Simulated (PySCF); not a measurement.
# The cost of calculations on C6HFN2

C6HFN2 (SMILES C#CC(C#N)=C(F)C#N) has 10 atoms, and is taken here as neutral and with spin multiplicity 1. An NMR calculation at the PBE0/MINI level (46 basis functions) took 2.7 s in PySCF, on 1 thread of an Arm Neoverse V2.

Neighbour distances: C–F 1.34 Å, C–N 1.14 to 1.15 Å, C–C 1.20 to 1.42 Å, C–H 1.05 Å. NMR calculations, run with PySCF 2.14.0 (with in-house routines). Settings: density fitting. Each run used 1 thread of an Arm Neoverse V2.

| Method | Basis | Mean C shielding (ppm) | Mean H shielding (ppm) | HOMO–LUMO gap (eV) | Wall time |
| --- | --- | --- | --- | --- | --- |
| B97-D | pcSseg-1 (158 functions) | 74.2 | 28.34 | 3.05 | 19 s |
| PBE0 | MINI (46 functions) | 143.2 | 25.49 | 4.87 | 2.7 s |

No cost ratio is given, since the runs differ in settings.

Each time is the wall time of a single run on a shared host, where other jobs can slow it. The results hold for the settings shown, and need not be converged.
